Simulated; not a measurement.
# What HF and r²SCAN cost for CH6F2SiSn

CH6F2SiSn has 11 atoms, and is taken here as neutral and with spin multiplicity 1. A run at the r²SCAN-D4/def2-SVP level (116 basis functions) finished in 2.4 s, on 2 threads of an Arm Neoverse V2. Every run below took under ten seconds.

Neighbour distances include: Sn–F 2.07 Å, Si–F 1.65 Å, Si–C 1.88 Å, Sn–H 1.94 Å. No bond of normal length joins CH5FSi and SnHF, which come within 2.68 Å. Single points, run with an electronic-structure code. Each one ran with 2 threads of an Arm Neoverse V2.

| Method | Basis | Energy (hartree) | HOMO–LUMO gap (eV) | Wall time | Notes |
| --- | --- | --- | --- | --- | --- |
| r²SCAN-D4 | def2-SVP (116 functions) | −744.92479 | 3.12 | 2.4 s | no search from other starts; core potential |
| HF | STO-3G (57 functions) | −6485.82584 | – | 0.55 s |  |

No ratio is drawn from the two times, since the runs differ in settings.

The r²SCAN-D4/def2-SVP run was launched with `dft run input.yaml --threads 2 --pin off --max-ram 4350MiB --events-out events.jsonl --progress --plain --runs-dir runs`.

Times are wall-clock times, each measured once on a shared host, where other jobs can slow it. The program was a development build of December 2026, and later builds may differ in speed. Unless noted, its times include a search for a lower state from other starts. The results hold for the settings shown, and need not be converged.
